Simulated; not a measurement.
# AlBH3I at 6 levels of theory: results, times and hardware

AlBH3I (SMILES [AlH2][BH]I) has 6 atoms, and is taken here as neutral and with spin multiplicity 1. A run at the CCSD(T)/def2-TZVPP level (165 basis functions) finished in 16 s, on 2 threads of an Intel Xeon 6975P-C (Granite Rapids).

Neighbour distances: B–I 2.15 Å, Al–B 2.10 Å, Al–H 1.59 Å, B–H 1.19 Å. Single points, computed with an electronic-structure code. Settings: def2-TZVPP (165 functions); core potential. Each run used 2 threads of an Intel Xeon 6975P-C (Granite Rapids).

| Method | Energy (hartree) | Correlation energy (hartree) | HOMO–LUMO gap (eV) | Wall time | Notes |
| --- | --- | --- | --- | --- | --- |
| PBE-D4 | −566.58421 | – | – | 1.1 s |  |
| r²SCAN-D4 | −566.84850 | – | – | 1.8 s |  |
| B3LYP-D4 | −566.91457 | – | – | 1.5 s |  |
| PBE0-D4 | −566.64178 | – | 4.59 | 1.5 s |  |
| ωB97M-V | −566.72164 | – | – | 4.4 s |  |
| CCSD(T) | −565.70116 | −0.69453 | – | 16 s | 10 frozen orbitals |

On like hardware and at like settings, r²SCAN-D4 took about 1.6 times as long as PBE-D4, ωB97M-V about 4.0 times and CCSD(T) about 14 times.

The CCSD(T) run was launched with `dft run in.yaml --threads 2 --pin off --events-out ev --progress --plain --max-ram 4352MiB`.

Each time is the wall time of a single run on a shared host, where other jobs can slow it. The times of the program are those of a development build of December 2026. Unless noted, its times include a search for a lower state from other starts. The results hold for the settings shown, and need not be converged.
